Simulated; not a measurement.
# The cost of calculations on Ni4

Ni4 has 4 atoms, and is taken here with a charge of +1 and with spin multiplicity 6, which need not be its ground state. A run at the PBE0-D4/def2-TZVP level (180 basis functions) finished in 2.5 min, on 4 threads of an Arm Neoverse N1, building on an earlier run.

Neighbour distances: Ni–Ni 2.19 to 2.68 Å. Single points, run with an electronic-structure code. Settings: def2-TZVP (180 functions); unrestricted; no search from other starts; started from an earlier run. Each one ran with 4 threads of an Arm Neoverse N1.
- PBE-D4: 38 s; energy −6032.20698 hartree
- r²SCAN-D4: 1.8 min; energy −6033.05443 hartree
- PBE0-D4: 2.5 min; energy −6032.09740 hartree

No ratio to PBE-D4 is drawn for r²SCAN-D4 or PBE0-D4, because of a start from an earlier run.

The PBE0-D4 run was launched with `dft run in.yaml --threads 4 --pin off --events-out ev --progress --plain --max-ram 8704MiB`.

Times are wall-clock times, each measured once on a host shared with other jobs, which makes it rough. The program was a development build of December 2026, and later builds may differ in speed. The results hold for the settings shown, and need not be converged.
